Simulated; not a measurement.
# NaSe at 11 levels of theory: results, times and hardware

NaSe has 2 atoms, and is taken here with a charge of +1 and with spin multiplicity 5, which need not be its ground state. A run at the CCSD(T)/def2-QZVPP level (147 basis functions) needed 26 s, on 1 thread of an Arm Neoverse V1.

Neighbour distances: Na–Se 2.96 Å. Single points, run with an electronic-structure code. Settings: def2-QZVPP (147 functions). Hardware for each run: 1 thread of an Arm Neoverse V1.

| Method | Energy (hartree) | Correlation energy (hartree) | Wall time | Notes |
| --- | --- | --- | --- | --- |
| BLYP | −2563.48860 | – | 5.5 s | unrestricted |
| PBE | −2562.97033 | – | 4.6 s | unrestricted |
| B97M-V | −2562.96541 | – | 21 s | unrestricted |
| r²SCAN | −2563.39680 | – | 11 s | unrestricted |
| HF | −2561.38652 | – | 3.7 s | unrestricted |
| B3LYP | −2563.49049 | – | 7.0 s | unrestricted |
| PBE0 | −2563.06055 | – | 7.0 s | unrestricted |
| ωB97M-V | −2563.29379 | – | 25 s | unrestricted |
| B2PLYP | −2562.91481 | – | 10 s | 19 frozen orbitals; unrestricted |
| CCSD(T) | −2561.49039 | −0.10515 | 26 s | 19 frozen orbitals; restricted open-shell |

No ratio to PBE is drawn for the higher levels, because of different settings or searches for a lower state.

Another geometry was used too. Neighbour distances: Na–Se 2.60 Å. Single point, run with an electronic-structure code. Settings: 6-31G (40 functions); restricted open-shell. full CI (19 frozen orbitals) took 4.3 s on 1 thread of an Arm Neoverse V2. Result: energy −2560.97171 hartree.

The CCSD(T)/def2-QZVPP run was launched with `dft run in.yaml --threads 1 --pin off --events-out ev --progress --plain --max-ram 2393MiB`.

Times are wall-clock times, each measured once on a host shared with other jobs, which makes it rough. The program was a development build of December 2026, and later builds may differ in speed. Unless noted, its times include a search for a lower state from other starts. The results hold for the settings shown, and need not be converged.
